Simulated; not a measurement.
# The cost of calculations on GeSiH4Cl

GeSiH4Cl (SMILES [SiH3][GeH+][Cl]) has 7 atoms, and is taken here with a charge of +1 and with spin multiplicity 3, which need not be its ground state. A run at the PBE0/def2-TZVPD level (179 basis functions) took 11 s, on 1 thread of an Intel Xeon 6975P-C (Granite Rapids). Every run below took under a minute.

Neighbour distances: Ge–Cl 2.10 Å, Ge–Si 2.45 Å, Ge–H 1.54 Å, Si–H 1.48 Å. Single point, run with an electronic-structure code. Settings: def2-TZVPD (179 functions); unrestricted. PBE0 took 11 s on 1 thread of an Intel Xeon 6975P-C (Granite Rapids). Result: energy −2828.19876 hartree.

Another geometry was used too. Neighbour distances: Ge–Cl 2.07 Å, Ge–Si 2.57 Å, Ge–H 1.59 Å, Si–H 1.47 Å. Single point, computed with an electronic-structure code. Settings: def2-SVP (88 functions); unrestricted; no search from other starts. r²SCAN-D4 took 2.3 s on 1 thread of an Intel Xeon 6975P-C (Granite Rapids). Result: energy −2828.15014 hartree.

The PBE0/def2-TZVPD run was launched with `dft run input.yaml --threads 1 --pin off --max-ram 2610MiB --events-out events.jsonl --progress --plain --runs-dir runs`.

Each time is the wall time of a single run on a shared host, where other jobs can slow it. The times of the program are those of a development build of December 2026. Unless noted, its times include a search for a lower state from other starts. The results hold for the settings shown, and need not be converged.
